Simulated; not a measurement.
# C5H5Cl3Zr at 10 levels of theory: results, times and hardware

C5H5Cl3Zr has 14 atoms, and is taken here as neutral and with spin multiplicity 1. A run at the CCSD(T)/def2-SVP level (180 basis functions) finished in 1.9 min, on 4 threads of an Arm Neoverse V2, building on an earlier run. Every run below took under five minutes.

Neighbour distances: Zr–Cl 2.37 Å, Zr–C 2.50 to 2.51 Å, C–C 1.42 Å, C–H 1.09 Å. Single points, run with an electronic-structure code. Settings: no search from other starts. Each run used 4 threads of an Arm Neoverse V2.

| Method | Basis | Energy (hartree) | Correlation energy (hartree) | HOMO–LUMO gap (eV) | Dipole (D) | Wall time | Notes |
| --- | --- | --- | --- | --- | --- | --- | --- |
| BLYP-D4 | def2-TZVP (336 functions) | −1621.49036 | – | 3.92 | – | 7.5 s | core potential; started from an earlier run |
| PBE-D4 | def2-TZVP (336 functions) | −1620.80462 | – | 3.97 | – | 6.5 s | core potential; started from an earlier run |
| r²SCAN-D4 | def2-TZVP (336 functions) | −1621.42545 | – | 4.32 | 4.13 | 16 s | core potential; started from an earlier run; also forces |
| HF | STO-3G (84 functions) | −5057.33887 | – | 13.00 | – | 0.70 s |  |
| B3LYP-D4 | def2-TZVP (336 functions) | −1621.67396 | – | 5.43 | – | 13 s | core potential; started from an earlier run |
| PBE0-D4 | def2-TZVP (336 functions) | −1620.91039 | – | 5.88 | – | 13 s | core potential; started from an earlier run |
| r²SCAN0-D4 | def2-TZVP (336 functions) | −1621.35615 | – | 6.11 | – | 19 s | core potential; started from an earlier run |
| MP2 | def2-TZVP (336 functions) | −1619.34593 | −1.67684 | – | – | 12 s | 20 frozen orbitals; core potential; started from an earlier run |
| RPA@PBE | def2-TZVP (336 functions) | −1620.17598 | −2.61372 | – | – | 18 s | 20 frozen orbitals; core potential; started from an earlier run |
| CCSD(T) | def2-SVP (180 functions) | −1618.41016 | −1.42560 | – | – | 1.9 min | 20 frozen orbitals; core potential; started from an earlier run |

No ratio to PBE-D4/def2-TZVP is drawn for the higher levels, because of different settings or a start from an earlier run.

The CCSD(T)/def2-SVP run was launched with `dft run in.yaml --threads 4 --pin off --events-out ev --progress --plain --max-ram 4787MiB`.

Each time is the wall time of a single run on a host shared with other jobs, which makes it rough. The times of the program are those of a development build of December 2026. The results hold for the settings shown, and need not be converged.
